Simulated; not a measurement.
The cost of calculations on BBi

BBi has 2 atoms, and is taken here with a charge of −1 and with spin multiplicity 4, which need not be its ground state. A run at the PBE0-D4/def2-SVPD level (52 basis functions) finished in 18 s, on 2 threads of an Intel Xeon at 2.5 GHz (Skylake/Cascade Lake). Every run below took under five minutes.

Neighbour distances: B–Bi 2.27 Å. Single points, run with an electronic-structure code. Settings: unrestricted; core potential. Each run used 2 threads of an Intel Xeon at 2.5 GHz (Skylake/Cascade Lake).

Method     Basis                     Energy (hartree)  Wall time  Notes
LDA        def2-TZVPPD               −238.80559        20 s
PBE-D4     def2-TZVPPD               −239.35943        36 s
r²SCAN-D4  def2-TZVPPD               −239.45970        71 s
B3LYP-D4   def2-TZVPPD               −239.44963        51 s
PBE0-D4    def2-SVPD (52 functions)  −239.30053        18 s
ωB97M-V    def2-TZVPPD               −239.28298        75 s
B2PLYP     def2-TZVPPD               −239.11322        25 s       5 frozen orbitals

No ratio to PBE-D4/def2-TZVPPD is drawn for the higher levels, because of different settings or searches for a lower state.

The PBE0-D4/def2-SVPD run was launched with:
    dft run input.yaml --threads 2 --pin off --max-ram 5120MiB --backend cpu --events-out ev --progress --plain --runs-dir out

Times are wall-clock times, each measured once on a shared host, where other jobs can slow it. The times of the program are those of a development build of December 2026. Unless noted, its times include a search for a lower state from other starts. The results hold for the settings shown, and need not be converged.
